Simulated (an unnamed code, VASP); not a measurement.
The cost of calculations on SiC

The system is a periodic cell of composition SiC. A run at the B3LYP level (32 atoms, 1×1×1 shifted k mesh) finished in 3.1 min in VASP, with 1 MPI rank on an Intel Xeon.

Cell: 32 atoms, space group P6_3mc, edges of 6.188, 6.188 and 10.129 Å, angles of 90°, 90° and 120°, 10.50 Å³ per atom. Single points with forces and stress, computed with VASP 6.6.1. Settings: no spin polarisation.

Method  Basis                k mesh         Gap (eV)  Pressure (GPa)  Largest force (eV/Å)  Wall time  Hardware                                                 Notes
PBE     PAW (C, Si), 700 eV  1×1×1 shifted  4.21      −1.4            0.231                 86 s       1 MPI rank, AMD EPYC (Zen 5)                             symmetry off; also fields on a grid
r²SCAN  PAW (C, Si), 770 eV  1×1×1 shifted  4.69      −5.0            0.256                 4.6 min    1 MPI rank, AMD EPYC (Zen 5)                             symmetry off; also fields on a grid
B3LYP   PAW (C, Si), 520 eV  1×1×1 shifted  6.05      −1.7            0.242                 3.1 min    1 MPI rank, Intel Xeon                                   PRECFOCK = Fast; symmetry off; also fields on a grid
HSE06   PAW (C, Si), 520 eV  1×1×1 shifted  5.36      −6.7            0.261                 6.8 min    1 MPI rank, Intel Xeon Platinum 8481C (Sapphire Rapids)  PRECFOCK = Fast; symmetry off; also fields on a grid
PBE0    PAW (C, Si), 520 eV  1×1×1          3.86      −1.9            0.346                 1.9 min    1 MPI rank, AMD EPYC (Zen 5)                             PRECFOCK = Fast

No ratio to PBE is drawn for the higher levels, since the runs differ in hardware or settings. The times of r²SCAN, B3LYP, HSE06 and PBE0 include a first step with PBE, which took 69 s, 44 s, 1.8 min and 39 s.

The cell is the same as above. Single points with forces and stress, computed with the unnamed code. Settings: no spin polarisation.

Method  Basis                         k mesh         Gap (eV)  Pressure (GPa)  Largest force (eV/Å)  Hardware
PBE     PAW (an earlier set), 420 eV  2×2×2 shifted  2.96      0.0             0.050                 8 threads, Intel Xeon Platinum 8259CL (Cascade Lake)
r²SCAN  PAW (an earlier set), 500 eV  1×1×1 shifted  4.68      −4.6            0.246                 8 threads, Intel Xeon Platinum 8259CL (Cascade Lake)
r²SCAN  PAW (an earlier set), 500 eV  1×1×1 shifted  4.68      −4.6            0.246                 1 × NVIDIA H100 + 2 threads, AMD EPYC 7R13 (Zen 3)

No ratio to PBE is drawn for r²SCAN (CPU) or r²SCAN (GPU), since the runs differ in hardware or settings.

Each step of the B3LYP run was launched with:
    mpirun -np 1 vasp_std > vasp.out

Times are wall-clock times, each measured once on a host shared with other jobs, which makes it rough. The unnamed code was a development build of December 2026. Gaps are read on the k mesh, which can miss the band edges. The 1×1×1 mesh is coarse, and a denser one would cost more. Results belong to these settings; their convergence is not shown here.
